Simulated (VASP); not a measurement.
# The cost of calculations on Li8PbO6

The system is a crystal of composition Li8PbO6. A run at the r²SCAN level (15 atoms, 5×5×5 k mesh) finished in 12 min in VASP, with 1 MPI rank on an Intel Xeon 6975P-C (Granite Rapids).

Cell: 15 atoms, space group R-3, edges of 6.092 Å, angles of 53.8°, 9.11 Å³ per atom. Single points with forces, stress and field gradients, computed with VASP 6.6.1. Settings: plane waves to 520 eV with PAW (Li_sv, O, Pb_d); a 5×5×5 k mesh; no spin polarisation. Hardware for each run: 1 MPI rank on an Intel Xeon 6975P-C (Granite Rapids).

| Method | Gap (eV) | Largest force (eV/Å) | Wall time |
| --- | --- | --- | --- |
| PBE | 2.65 | 0.159 | 4.4 min |
| r²SCAN | 3.13 | 0.049 | 12 min |

No ratio is drawn from the two times, because of possibly different loads on the hosts. The gap is 0.48 eV wider with r²SCAN than with PBE. The time of r²SCAN includes a first step with PBE, which took 3.1 min. A busy host probably lengthened the runs of PBE and r²SCAN.

Each step of the r²SCAN run was launched with `mpirun -np 1 vasp_std > vasp.out`.

Times are wall-clock times, each measured once on a host shared with other jobs, which makes it rough. Gaps are read on the k mesh, which can miss the band edges. Results belong to these settings; their convergence is not shown here.
